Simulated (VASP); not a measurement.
How long does PBE0 take for Si32N?

The system is a supercell of composition Si32N with a charge of −1 per cell. A run at the PBE0 level (33 atoms, 1×1×1 k mesh) needed 6.1 min in VASP, with 1 MPI rank on an Intel Xeon.

Cell: 33 atoms, edges of 9.474 Å, angles of 109.5°, 19.84 Å³ per atom. Single points with forces and stress, computed with VASP 6.6.1. Settings: plane waves to 520 eV with PAW (N, Si); a 1×1×1 k mesh; no spin polarisation. Each run used 1 MPI rank on an Intel Xeon.

Method  Largest force (eV/Å)  Wall time  Notes
PBE     0.007                 85 s
PBE0    0.381                 6.1 min    PRECFOCK = Fast; also fields on a grid

No ratio is drawn from the two times, since the runs differ in settings. The time of PBE0 includes a first step with PBE, which took 1.8 min.

Each step of the PBE0 run was launched with:
    mpirun -np 1 vasp_gam > vasp.out

Times are wall-clock times, each measured once on a shared host, where other jobs can slow it. The 1×1×1 mesh is coarse, and a denser one would cost more. The results hold for the settings shown, and need not be converged.
